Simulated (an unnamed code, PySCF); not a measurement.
# The cost of calculations on BSiH4SO

BSiH4SO (SMILES [SiH3]O[B]S) has 8 atoms, and is taken here as neutral and with spin multiplicity 2. A run at the CCSD(T)/def2-TZVPP level (202 basis functions) finished in 2.7 min in the unnamed code, on 4 threads of an Arm Neoverse V1.

Neighbour distances include: Si–O 1.66 Å, B–S 1.80 Å, B–O 1.33 Å, S–H 1.34 Å. Single points, computed with the unnamed code. Settings: unrestricted. Hardware for each run: 4 threads of an Arm Neoverse V1.

| Method | Basis | Energy (hartree) | Correlation energy (hartree) | Dipole (D) | Wall time | Notes |
| --- | --- | --- | --- | --- | --- | --- |
| LDA | def2-TZVPP (202 functions) | −786.88487 | – | – | 1.4 s |  |
| BLYP-D4 | def2-TZVPP (202 functions) | −790.24827 | – | – | 2.6 s |  |
| B97M-V | def2-TZVPP (202 functions) | −790.07861 | – | – | 9.5 s |  |
| r²SCAN-D4 | def2-TZVPP (202 functions) | −790.16302 | – | 0.99 | 6.0 s | also forces |
| BHLYP-D4 | def2-TZVPP (202 functions) | −790.22887 | – | – | 3.7 s |  |
| HSE06-D4 | def2-TZVPP (202 functions) | −789.87102 | – | – | 3.8 s |  |
| PBE0-D4 | def2-TZVPP (202 functions) | −789.89070 | – | – | 3.5 s |  |
| PBE-QIDH | def2-TZVPP (202 functions) | −789.70100 | – | – | 4.7 s | 12 frozen orbitals |
| MP2 | def2-QZVPP (374 functions) | −789.15139 | −0.65456 | – | 15 s | 12 frozen orbitals |
| RPA@PBE | def2-TZVPP (202 functions) | −789.46608 | −1.05026 | – | 4.2 s | 12 frozen orbitals |
| CCSD(T) | def2-TZVPP (202 functions) | −789.14774 | −0.67653 | – | 2.7 min | 12 frozen orbitals |

No ratio to LDA/def2-TZVPP is drawn for the higher levels, because of different settings or searches for a lower state.

Neighbour distances include: Si–O 1.66 Å, B–S 1.80 Å, B–O 1.33 Å, S–H 1.34 Å. Single points, computed with PySCF 2.14.0. Settings: unrestricted. Each run used 1 thread of an Arm Neoverse V2.

| Method | Basis | Energy (hartree) | Correlation energy (hartree) | Dipole (D) | Notes |
| --- | --- | --- | --- | --- | --- |
| PBE | cc-pVDZ (84 functions) | −789.74043 | – | 1.08 | also forces |
| HF | def2-SVP (84 functions) | −788.10348 | – | 1.55 | also forces |
| PBE0 | def2-SVP (84 functions) | −789.52358 | – | 1.17 | also forces |
| B2PLYP | 6-311G** (112 functions) | −789.87778 | – | – | 12 frozen orbitals |
| CCSD(T) | def2-SVP (84 functions) | −788.63687 | −0.53340 | – | 12 frozen orbitals |

The CCSD(T)/def2-TZVPP run was launched with `dft run in.yaml --threads 4 --pin off --events-out ev --progress --plain --max-ram 10444MiB`.

Each time is the wall time of a single run on a shared host, where other jobs can slow it. The unnamed code was a development build of December 2026, and later builds may differ in speed. Unless noted, its times include a search for a lower state from other starts. The results hold for the settings shown, and need not be converged.
